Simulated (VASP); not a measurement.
# LaAg: results and run times by method

The system is a periodic cell of composition LaAg. A relaxation of cell and atoms at the r²SCAN level (2 atoms, 12×12×12 k mesh) took 33 min in VASP, with 1 MPI rank on an Intel Xeon.

Starting cell: 2 atoms, edges of 3.808, 3.808 and 3.818 Å, angles of 90°, 27.68 Å³ per atom. Relaxations of cell and atoms, computed with VASP 6.6.1. Settings: a 12×12×12 k mesh; no spin polarisation.
- PBEsol (plane waves to 500 eV with PAW (Ag, La)): 9.6 min with 1 MPI rank on an AMD EPYC (Zen 5); relaxed volume 26.39 Å³/atom, no gap
- RPBE (plane waves to 500 eV with PAW (Ag, La)): 8.7 min with 1 MPI rank on an AMD EPYC (Zen 5); relaxed volume 29.23 Å³/atom, no gap
- r²SCAN (plane waves to 600 eV with PAW (Ag, La)): 33 min with 1 MPI rank on an Intel Xeon; relaxed volume 27.75 Å³/atom, no gap

No ratio to PBEsol is drawn for r²SCAN, since the runs differ in hardware and settings. The time of r²SCAN includes a first step with PBE, which took 98 s.

Each step of the r²SCAN run was launched with `mpirun -np 1 vasp_std > vasp.out`.

Times are wall-clock times, each measured once on a host shared with other jobs, which makes it rough. The results hold for the settings shown, and need not be converged.
